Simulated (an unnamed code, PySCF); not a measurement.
# The cost of calculations on C2H7ClGeO

C2H7ClGeO (SMILES ClCC[O][GeH3]) has 12 atoms, and is taken here as neutral and with spin multiplicity 1. A run at the CCSD(T)/def2-SVP level (127 basis functions) took 29 s in the unnamed code, on 2 threads of an Intel Xeon at 2.7 GHz.

Neighbour distances include: Ge–O 1.82 Å, C–Cl 1.81 Å, C–O 1.40 Å, C–C 1.52 Å. Single points, computed with the unnamed code. Hardware for each run: 2 threads of an Intel Xeon at 2.7 GHz.

| Method | Basis | Energy (hartree) | Correlation energy (hartree) | Wall time | Notes |
| --- | --- | --- | --- | --- | --- |
| MP2 | def2-TZVPP (281 functions) | −2690.65251 | −1.03607 | 13 s | 17 frozen orbitals |
| CCSD(T) | def2-SVP (127 functions) | −2689.92396 | −0.91097 | 29 s | 17 frozen orbitals |

No ratio is drawn from the two times, since the runs differ in settings.

Another geometry was used too. Neighbour distances include: Ge–O 1.77 Å, C–Cl 1.77 Å, C–O 1.39 Å, C–C 1.52 Å. TDDFT calculation with polarisability and fields on a grid, run with PySCF 2.14.0 (with in-house routines). Settings: def2-SVPD (184 functions); density fitting; PBE0 (6 singlets and 2 triplets). Result: lowest singlet excitation 6.69 eV, HOMO–LUMO gap 8.07 eV.

Neighbour distances include: Ge–O 1.77 Å, C–Cl 1.77 Å, C–O 1.39 Å, C–C 1.52 Å. Single point, run with the unnamed code. Settings: def2-SVP (127 functions); no search from other starts. r²SCAN-D4 took 2.5 s on 2 threads of an Intel Xeon at 2.7 GHz. Result: energy −2692.19993 hartree.

The CCSD(T)/def2-SVP run was launched with `dft run input.yaml --threads 2 --pin off --max-ram 4350MiB --events-out events.jsonl --progress --plain --runs-dir runs`.

Times are wall-clock times, each measured once on a host shared with other jobs, which makes it rough. The unnamed code was a development build of December 2026, and later builds may differ in speed. Unless noted, its times include a search for a lower state from other starts. The results hold for the settings shown, and need not be converged.
